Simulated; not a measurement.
# How long does r²SCAN take for CH3BeClSi?

CH3BeClSi (SMILES Cl[Si+]1[BeH-][CH2]1) has 7 atoms, and is taken here as neutral and with spin multiplicity 1. A run at the r²SCAN-D4/def2-SVP level (74 basis functions) needed 4.5 s, on 1 thread of an AMD EPYC (Zen 3). Every run below took under ten seconds.

Neighbour distances include: Si–Cl 2.06 Å, Si–C 1.86 Å, Be–Si 2.18 Å, Be–C 1.76 Å. Single points, run with an electronic-structure code. Hardware for each run: 1 thread of an AMD EPYC (Zen 3).
- r²SCAN-D4 (def2-SVP, 74 functions; no search from other starts): 4.5 s; energy −803.94555 hartree
- HF (STO-3G, 31 functions): 0.55 s; energy −793.75068 hartree

No cost ratio is given, since the runs differ in settings.

The r²SCAN-D4/def2-SVP run was launched with `dft run input.yaml --threads 1 --pin off --max-ram 2610MiB --events-out events.jsonl --progress --plain --runs-dir runs`.

Times are wall-clock times, each measured once on a host shared with other jobs, which makes it rough. The times of the program are those of a development build of December 2026. Unless noted, its times include a search for a lower state from other starts. Results belong to these settings; their convergence is not shown here.
